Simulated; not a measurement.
# The cost of calculations on Be32PS31

The system is a supercell of composition Be32PS31 with a charge of +1 per cell. A run at the HSE06 level (64 atoms, 1×1×1 shifted k mesh) took 13 s, on one NVIDIA GB200 GPU and 8 threads of an Arm Neoverse V2. Every run below took under a minute.

Cell: 64 atoms, edges of 9.676 Å, angles of 90°, 14.15 Å³ per atom. Single point with forces, populations and analysis of states, run with an electronic-structure code. Settings: plane waves to 420 eV with PAW; a 1×1×1 shifted k mesh; spin-polarised; symmetry off. HSE06 took 13 s on one NVIDIA GB200 GPU and 8 threads of an Arm Neoverse V2. Result: largest force 0.458 eV/Å.

At one k point in this cell, the results of HSE06 may be off.

Starting cell: 64 atoms, edges of 9.676 Å, angles of 90°, 14.15 Å³ per atom. Its atoms' positions may differ from those above. Relaxation of the atoms, run with an electronic-structure code. Further output: populations. Settings: plane waves to 420 eV with PAW; a 1×1×1 shifted k mesh; spin-polarised; symmetry off. PBEsol took 4.5 s on one NVIDIA GB200 GPU and 8 threads of an Arm Neoverse V2. Result: gap 0.38 eV, net moment 2.00 μB.

The HSE06 run was launched with `dft run in.yaml --threads 8 --pin off --max-ram 118750MiB --runs-dir r --events-out ev --progress --plain --backend cuda --devices 0, --max-vram 170GiB`.

Times are wall-clock times, each measured once on a host shared with other jobs, which makes it rough. Other jobs may have used the GPU too. The times of the program are those of a development build of December 2026. With spin, its times can include a search for a lower state. Gaps lie between the cell's highest filled and lowest empty level on the k mesh. Results belong to these settings; their convergence is not shown here.
